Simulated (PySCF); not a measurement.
# The cost of calculations on C6H7NOS

C6H7NOS (SMILES C=CCC(=S)OCC#N) has 16 atoms, and is taken here as neutral and with spin multiplicity 1. An NMR calculation at the PBE0/pcSseg-1 level (195 basis functions) needed 23 s in PySCF, on 1 thread of an AMD EPYC 9R14 (Zen 4). Every run below took under a minute.

Neighbour distances include: C–S 1.63 Å, C–O 1.33 to 1.42 Å, C–N 1.14 Å, C–C 1.32 to 1.51 Å. NMR calculations, computed with PySCF 2.14.0 (with in-house routines). Settings: pcSseg-1 (195 functions); density fitting. Each run used 1 thread of an AMD EPYC 9R14 (Zen 4).
- revPBE: 34 s; mean C shielding 65.8 ppm, mean H shielding 26.66 ppm, HOMO–LUMO gap 2.74 eV
- PBE0 (also field gradients and a triplet excitation): 23 s; mean C shielding 66.0 ppm, mean H shielding 26.64 ppm, HOMO–LUMO gap 4.82 eV
- ωB97X: 30 s; mean C shielding 67.4 ppm, mean H shielding 26.82 ppm, HOMO–LUMO gap 9.34 eV

At the same numerical settings on the same kind of machine, ωB97X took about 0.88 times as long as revPBE. A ratio under one can come from fewer iterations or a quieter host. No ratio to revPBE is drawn for PBE0, since the runs differ in settings.

Each time is the wall time of a single run on a shared host, where other jobs can slow it. Results belong to these settings; their convergence is not shown here.
